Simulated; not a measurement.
How long does r²SCAN take for CH3BClGa?

CH3BClGa has 7 atoms, and is taken here as neutral and with spin multiplicity 1. A run at the r²SCAN-D4/def2-SVP level (93 basis functions) took 1.9 s, on 2 threads of an Arm Neoverse V1. Every run below took under ten seconds.

Neighbour distances include: Ga–Cl 2.42 Å, Ga–C 2.29 Å, C–Cl 1.83 Å, B–C 1.48 Å. Single points, run with an electronic-structure code. Each run used 2 threads of an Arm Neoverse V1.

Method     Basis                    Energy (hartree)  Wall time  Notes
r²SCAN-D4  def2-SVP (93 functions)  −2449.26768       1.9 s      no search from other starts
HF         STO-3G (40 functions)    −2418.90134       0.97 s

No ratio is drawn from the two times, since the runs differ in settings.

The r²SCAN-D4/def2-SVP run was launched with:
    dft run input.yaml --threads 2 --pin off --max-ram 4350MiB --events-out events.jsonl --progress --plain --runs-dir runs

Each time is the wall time of a single run on a shared host, where other jobs can slow it. The program was a development build of December 2026, and later builds may differ in speed. Unless noted, its times include a search for a lower state from other starts. Results belong to these settings; their convergence is not shown here.
